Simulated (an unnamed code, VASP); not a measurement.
# How long does r²SCAN take for Nb2SnAs4?

The system is a crystal of composition Nb2SnAs4. A relaxation of cell and atoms at the r²SCAN+rVV10 level (7 atoms, 6×6×4 k mesh) needed 2.2 min in the unnamed code, on 4 threads of an Arm Neoverse V1.

Starting cell: 7 atoms, space group C2/m, edges of 8.436, 8.436 and 5.415 Å, angles of 108.2°, 108.2° and 24.4°, 21.52 Å³ per atom. Relaxation of cell and atoms, computed with the unnamed code. Further output: fields on a grid. Settings: plane waves to 500 eV with PAW; a 6×6×4 k mesh; no spin polarisation. r²SCAN+rVV10 took 2.2 min on 4 threads of an Arm Neoverse V1. Result: relaxed volume 22.04 Å³/atom, no gap.

The cell is the same as at the start above. Single point with forces and stress, run with VASP 6.6.1. Settings: plane waves to 500 eV with PAW (As, Nb_sv, Sn_d); a 6×6×4 k mesh; no spin polarisation; PBEsol. Result: no gap, pressure 0.1 GPa, largest force 0.016 eV/Å.

The r²SCAN+rVV10 run was launched with `dft run input.yaml --threads 4 --pin off --max-ram 4608MiB --backend cpu --events-out ev --progress --plain --runs-dir out`.

Times are wall-clock times, each measured once on a host shared with other jobs, which makes it rough. The unnamed code was a development build of December 2026, and later builds may differ in speed. The results hold for the settings shown, and need not be converged.
